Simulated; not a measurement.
KSnSb: results and run times by method

The system is a crystal of composition KSnSb. A run at the HSE06 level (6 atoms, 6×6×2 k mesh) needed 1.8 min, on one NVIDIA H100 GPU and 2 threads of an AMD EPYC 7R13 (Zen 3). Every run below took under five minutes.

Cell: 6 atoms, space group P6_3mc, edges of 4.416, 4.416 and 13.095 Å, angles of 90°, 90° and 120°, 36.85 Å³ per atom. Single points with forces, stress and bands on a path, run with an electronic-structure code. Settings: a 6×6×2 k mesh; no spin polarisation.

Method  Basis        Gap (eV)  Pressure (GPa)  Largest force (eV/Å)  Wall time  Hardware
PBE     PAW, 420 eV  0.39      0.8             0.138                 6.8 s      2 threads, Arm Neoverse V2
r²SCAN  PAW, 500 eV  0.57      0.0             0.002                 11 s       2 threads, AMD EPYC 7R13 (Zen 3)
HSE06   PAW, 420 eV  0.69      −0.1            0.097                 1.8 min    1 × NVIDIA H100 + 2 threads, AMD EPYC 7R13 (Zen 3)
PBE0    PAW, 420 eV  1.22      −0.2            0.107                 1.8 min    1 × NVIDIA H100 + 2 threads, AMD EPYC 7R13 (Zen 3)

No ratio to PBE is drawn for r²SCAN, HSE06 or PBE0, since the runs differ in hardware or settings. From PBE to HSE06 the gap goes from 0.39 to 0.69 eV.

Starting cell: 6 atoms, space group P6_3mc, edges of 4.470, 4.470 and 13.163 Å, angles of 90°, 90° and 120°, 37.95 Å³ per atom. Relaxations of cell and atoms, run with an electronic-structure code. Settings: a 6×6×2 k mesh; no spin polarisation. Each one ran with 2 threads of an AMD EPYC 7R13 (Zen 3).

Method  Basis        Relaxed volume (Å³/atom)  Gap (eV)  Wall time
LDA     PAW, 420 eV  34.08                     0.31      24 s
r²SCAN  PAW, 500 eV  36.85                     0.57      36 s

No ratio is drawn from the two times, since the runs differ in settings.

The r²SCAN (relaxation) run was launched with:
    dft run input.yaml --threads 2 --pin off --max-ram 20275MiB --backend cpu --events-out ev --progress --plain --runs-dir out

Each time is the wall time of a single run on a shared host, where other jobs can slow it. Other jobs may have used the GPU too. The program was a development build of December 2026, and later builds may differ in speed. Gaps are read on the k mesh, which can miss the band edges. The results hold for the settings shown, and need not be converged.
